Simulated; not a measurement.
# What PBE and r²SCAN cost for PtNi3B

The system is a crystal of composition PtNi3B. A run at the r²SCAN level (5 atoms, 10×10×10 k mesh) needed 43 s, on 1 thread of an Arm Neoverse N1.

Cell: 5 atoms, space group Pm-3m, edges of 3.840 Å, angles of 90°, 11.32 Å³ per atom. Single points with forces and stress, computed with an electronic-structure code. Settings: a 10×10×10 k mesh; no spin polarisation. Each run used 1 thread of an Arm Neoverse N1.

| Method | Basis | Gap (eV) | Pressure (GPa) | Wall time |
| --- | --- | --- | --- | --- |
| PBE | PAW, 420 eV | none | 0.0 | 13 s |
| r²SCAN | PAW, 500 eV | none | −6.2 | 43 s |

No ratio is drawn from the two times, since the runs differ in settings.

The r²SCAN run was launched with `dft run input.yaml --threads 1 --pin off --max-ram 2560MiB --backend cpu --events-out ev --progress --plain --runs-dir out`.

Times are wall-clock times, each measured once on a host shared with other jobs, which makes it rough. The program was a development build of December 2026, and later builds may differ in speed. Results belong to these settings; their convergence is not shown here.
